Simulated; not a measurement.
# B4As3P: results and run times by method

The system is a crystal of composition B4As3P. A run at the HSE06 level (8 atoms, 4×2×4 k mesh) needed 62 s, on 4 threads of an Arm Neoverse V2. Every run below took under five minutes.

Cell: 8 atoms, space group Pmm2, edges of 3.338, 6.678 and 4.721 Å, angles of 90°, 13.15 Å³ per atom. Single points with forces, stress and bands on a path, computed with an electronic-structure code. Settings: no spin polarisation. Hardware for each run: 4 threads of an Arm Neoverse V2.
- PBE (plane waves to 420 eV with PAW; 8×4×6 mesh): 10 s; gap 1.13 eV, pressure 2.0 GPa, largest force 0.084 eV/Å
- r²SCAN (plane waves to 500 eV with PAW; 8×4×6 mesh; also fields on a grid): 15 s; gap 1.31 eV, pressure 0.0 GPa, largest force 0.000 eV/Å
- HSE06 (plane waves to 420 eV with PAW; 4×2×4 mesh): 62 s; gap 1.84 eV, pressure −0.9 GPa, largest force 0.026 eV/Å
- PBE0 (plane waves to 420 eV with PAW; 4×2×4 mesh): 62 s; gap 2.54 eV, pressure −1.0 GPa, largest force 0.028 eV/Å

No ratio to PBE is drawn for r²SCAN, HSE06 or PBE0, since the runs differ in settings.

Starting cell: 8 atoms, space group Pmm2, edges of 3.353, 6.709 and 4.743 Å, angles of 90°, 13.34 Å³ per atom. Relaxation of cell and atoms, computed with an electronic-structure code. Settings: plane waves to 500 eV with PAW; an 8×4×6 k mesh; no spin polarisation. r²SCAN took 51 s on 4 threads of an Arm Neoverse V2. Result: relaxed volume 13.15 Å³/atom, gap 1.31 eV.

The HSE06 run was launched with `dft run input.yaml --threads 4 --pin off --max-ram 6451MiB --backend cpu --events-out ev --progress --plain --runs-dir out`.

Each time is the wall time of a single run on a shared host, where other jobs can slow it. The program was a development build of December 2026, and later builds may differ in speed. Gaps are read on the k mesh, which can miss the band edges. The results hold for the settings shown, and need not be converged.
